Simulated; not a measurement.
# The cost of calculations on CH3AuF3PS

CH3AuF3PS has 10 atoms, and is taken here as neutral and with spin multiplicity 3, which need not be its ground state. A run at the PBE-QIDH/def2-TZVPP level (306 basis functions) took 12 s, on one NVIDIA H100 GPU and 2 threads of an AMD EPYC 7R13 (Zen 3).

Neighbour distances: Au–S 2.24 Å, P–F 1.59 to 1.73 Å, C–S 1.76 Å, C–H 1.03 to 1.22 Å. No bond of normal length joins CH3AuS and PF3, which come within 2.75 Å. The geometry need not be a minimum. Single point, run with an electronic-structure code. Settings: def2-TZVPP (306 functions); unrestricted; scalar-relativistic; core potential. PBE-QIDH (14 frozen orbitals) took 12 s on one NVIDIA H100 GPU and 2 threads of an AMD EPYC 7R13 (Zen 3). Result: energy −1215.93033 hartree.

Another geometry was used too. Neighbour distances: Au–S 2.11 Å, P–F 1.32 to 1.65 Å, C–S 1.61 Å, C–H 0.86 to 1.00 Å. No bond of normal length joins CH2AuS, PF3 and H, which come within 1.37 Å. The geometry need not be a minimum. Single point, computed with an electronic-structure code. Settings: def2-SVPD (199 functions); unrestricted; core potential. B97M-V took 39 s on 2 threads of an AMD EPYC 7R13 (Zen 3). Result: energy −1213.71253 hartree.

The PBE-QIDH/def2-TZVPP run was launched with `dft run in.yaml --threads 2 --pin off --events-out ev --progress --plain --max-ram 32768MiB --backend cuda --devices 0, --max-vram 18GiB`.

Times are wall-clock times, each measured once on a host shared with other jobs, which makes it rough. Other jobs may have used the GPU too. The program was a development build of December 2026, and later builds may differ in speed. Unless noted, its times include a search for a lower state from other starts. The results hold for the settings shown, and need not be converged.
